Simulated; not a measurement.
# ZnGeH6S2 at 12 levels of theory: results, times and hardware

ZnGeH6S2 has 10 atoms, and is taken here as neutral and with spin multiplicity 1. A run at the CCSD(T)/def2-TZVPP level (280 basis functions) finished in 6.0 min, on 8 threads of an Arm Neoverse N1. Every run below took under ten minutes.

Neighbour distances: Zn–S 2.17 Å, Ge–H 1.53 to 1.55 Å, S–H 1.34 Å. No bond of normal length joins GeH4 and ZnH2S2, which come within 2.42 Å. The geometry need not be a minimum. Single points, computed with an electronic-structure code. Hardware for each run: 8 threads of an Arm Neoverse N1.

| Method | Basis | Energy (hartree) | Correlation energy (hartree) | HOMO–LUMO gap (eV) | Wall time | Notes |
| --- | --- | --- | --- | --- | --- | --- |
| BLYP-D4 | def2-TZVPP (280 functions) | −4656.60793 | – | – | 3.0 s |  |
| PBE-D4 | def2-TZVPP (280 functions) | −4655.53930 | – | – | 2.7 s |  |
| B97M-V | def2-TZVPP (280 functions) | −4655.52922 | – | – | 12 s |  |
| r²SCAN-D4 | def2-TZVPP (280 functions) | −4656.39422 | – | – | 6.5 s |  |
| HF | STO-3G (60 functions) | −4598.82680 | – | – | 1.1 s |  |
| B3LYP-D4 | def2-TZVPP (280 functions) | −4656.62397 | – | – | 4.9 s |  |
| PBE0-D4 | def2-TZVPP (280 functions) | −4655.68317 | – | 6.53 | 6.0 s |  |
| ωB97M-V | def2-TZVPP (280 functions) | −4656.19305 | – | – | 14 s |  |
| B2PLYP | def2-TZVPP (280 functions) | −4655.55880 | – | – | 8.5 s | 28 frozen orbitals |
| MP2 | def2-QZVPP (509 functions) | −4653.39197 | −1.47716 | – | 31 s | 28 frozen orbitals |
| RPA@PBE | def2-TZVPP (280 functions) | −4653.43952 | −1.72927 | – | 7.0 s | 28 frozen orbitals |
| CCSD(T) | def2-TZVPP (280 functions) | −4652.99932 | −1.19200 | – | 6.0 min | 28 frozen orbitals |

With matching settings and hardware, B2PLYP/def2-TZVPP took about 3.1 times as long as PBE-D4/def2-TZVPP, RPA@PBE/def2-TZVPP about 2.6 times and CCSD(T)/def2-TZVPP about 130 times. No ratio to PBE-D4/def2-TZVPP is drawn for MP2/def2-QZVPP, since the runs differ in settings.

The CCSD(T)/def2-TZVPP run was launched with `dft run in.yaml --threads 8 --pin off --events-out ev --progress --plain --max-ram 19148MiB`.

Each time is the wall time of a single run on a shared host, where other jobs can slow it. The program was a development build of December 2026, and later builds may differ in speed. Unless noted, its times include a search for a lower state from other starts. The results hold for the settings shown, and need not be converged.
